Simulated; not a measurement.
# Mg31VO32 at 2 levels of theory: results, times and hardware

The system is a supercell of composition Mg31VO32 with a charge of −1 per cell. A run at the HSE06 level (64 atoms, 1×1×1 shifted k mesh) finished in 22 s, on one NVIDIA GB200 GPU and 8 threads of an Arm Neoverse V2. Every run below took under a minute.

Cell: 64 atoms, edges of 8.429 Å, angles of 90°, 9.36 Å³ per atom. Single point with forces, populations and analysis of states, computed with an electronic-structure code. Settings: plane waves to 420 eV with PAW; a 1×1×1 shifted k mesh; no spin polarisation; symmetry off. HSE06 took 22 s on one NVIDIA GB200 GPU and 8 threads of an Arm Neoverse V2. Result: gap 0.94 eV, largest force 0.622 eV/Å.

The forces show that the atoms are well away from equilibrium.

Starting cell: 64 atoms, edges of 8.429 Å, angles of 90°, 9.36 Å³ per atom. Its atoms' positions may differ from those above. Relaxation of the atoms, run with an electronic-structure code. Further output: populations. Settings: plane waves to 420 eV with PAW; a 1×1×1 shifted k mesh; spin-polarised; symmetry off. PBEsol took 4.8 s on one NVIDIA GB200 GPU and 8 threads of an Arm Neoverse V2. Result: gap 0.09 eV, net moment 3.98 μB.

The HSE06 run was launched with `dft run in.yaml --threads 8 --pin off --max-ram 118750MiB --runs-dir r --events-out ev --progress --plain --backend cuda --devices 0, --max-vram 170GiB`.

Each time is the wall time of a single run on a host shared with other jobs, which makes it rough. Other jobs may have used the GPU too. The program was a development build of December 2026, and later builds may differ in speed. With spin, its times can include a search for a lower state. Gaps lie between the cell's highest filled and lowest empty level on the k mesh. The 1×1×1 mesh is coarse, and a denser one would cost more. Results belong to these settings; their convergence is not shown here.
